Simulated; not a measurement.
# C4H5FS at 8 levels of theory: results, times and hardware

C4H5FS (SMILES FC=C1CCS1) has 11 atoms, and is taken here as neutral and with spin multiplicity 1. A run at the CCSD(T)/def2-TZVPP level (267 basis functions) finished in 2.9 min, on 4 threads of an Intel Xeon Platinum 8259CL (Cascade Lake). Every run below took under five minutes.

Neighbour distances: C–S 1.76 to 1.83 Å, C–F 1.35 Å, C–C 1.32 to 1.54 Å, C–H 1.08 to 1.09 Å. Single points, computed with an electronic-structure code. Hardware for each run: 4 threads of an Intel Xeon Platinum 8259CL (Cascade Lake).

| Method | Basis | Energy (hartree) | Correlation energy (hartree) | HOMO–LUMO gap (eV) | Dipole (D) | Wall time | Notes |
| --- | --- | --- | --- | --- | --- | --- | --- |
| PBE-D4 | def2-TZVPP (267 functions) | −653.07509 | – | 3.75 | 1.64 | 3.1 s | also forces |
| r²SCAN-D4 | def2-TZVPP (267 functions) | −653.37211 | – | 4.18 | 1.71 | 5.0 s | also forces |
| B3LYP-D4 | def2-TZVPP (267 functions) | −653.56708 | – | 5.45 | 1.69 | 6.0 s | also forces |
| PBE0-D4 | def2-TZVPP (267 functions) | −653.12046 | – | 5.91 | – | 3.7 s |  |
| ωB97X-V | def2-TZVPP (267 functions) | −653.39498 | – | 10.38 | – | 8.0 s |  |
| B2PLYP | def2-TZVPP (267 functions) | −653.20865 | – | – | – | 7.5 s | 10 frozen orbitals |
| MP2 | def2-QZVPP (505 functions) | −652.57750 | −1.14749 | – | – | 30 s | 10 frozen orbitals |
| CCSD(T) | def2-TZVPP (267 functions) | −652.56379 | −1.15598 | – | – | 2.9 min | 10 frozen orbitals |

At the same numerical settings on the same kind of machine, r²SCAN-D4/def2-TZVPP took about 1.6 times as long as PBE-D4/def2-TZVPP, and B3LYP-D4/def2-TZVPP about 2.0 times. No ratio to PBE-D4/def2-TZVPP is drawn for the other higher levels, since the runs differ in settings.

The CCSD(T)/def2-TZVPP run was launched with `dft run in.yaml --threads 4 --pin off --events-out ev --progress --plain --max-ram 10444MiB`.

Each time is the wall time of a single run on a host shared with other jobs, which makes it rough. The times of the program are those of a development build of December 2026. Unless noted, its times include a search for a lower state from other starts. Results belong to these settings; their convergence is not shown here.
